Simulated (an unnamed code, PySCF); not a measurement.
# C4H4BClF2 at 4 levels of theory: results, times and hardware

C4H4BClF2 (SMILES C=CC=C(Cl)B(F)F) has 12 atoms, and is taken here as neutral and with spin multiplicity 1. A run at the CCSD(T)/def2-SVP level (136 basis functions) took 25 s in the unnamed code, on 4 threads of an Arm Neoverse V2.

Neighbour distances include: C–Cl 1.76 Å, B–F 1.32 to 1.33 Å, C–C 1.35 to 1.45 Å, B–C 1.55 Å. Single points, computed with the unnamed code. Each one ran with 4 threads of an Arm Neoverse V2.
- MP2 (def2-TZVPP, 315 functions; 12 frozen orbitals): 8.4 s; energy −838.53982 hartree, correlation energy −1.40543 hartree
- CCSD(T) (def2-SVP, 136 functions; 12 frozen orbitals): 25 s; energy −837.71282 hartree, correlation energy −1.18559 hartree

No ratio is drawn from the two times, since the runs differ in settings.

Another geometry was used too. Neighbour distances include: C–Cl 1.74 Å, B–F 1.31 to 1.32 Å, C–C 1.33 to 1.44 Å, B–C 1.55 Å. NMR calculation, computed with PySCF 2.14.0 (with in-house routines). Settings: pcSseg-1 (163 functions); density fitting; continuum solvent, methanol; PBE0. Result: mean C shielding 43.4 ppm, mean H shielding 24.62 ppm, HOMO–LUMO gap 5.00 eV.

Neighbour distances include: C–Cl 1.74 Å, B–F 1.31 to 1.32 Å, C–C 1.33 to 1.44 Å, B–C 1.55 Å. Single point, computed with the unnamed code. Settings: def2-SVP (136 functions); no search from other starts. r²SCAN-D4 took 1.6 s on 4 threads of an Arm Neoverse V2. Result: energy −839.01449 hartree.

The CCSD(T)/def2-SVP run was launched with `dft run input.yaml --threads 4 --pin off --max-ram 7830MiB --events-out events.jsonl --progress --plain --runs-dir runs`.

Each time is the wall time of a single run on a shared host, where other jobs can slow it. The times of the unnamed code are those of a development build of December 2026. Unless noted, its times include a search for a lower state from other starts. The results hold for the settings shown, and need not be converged.
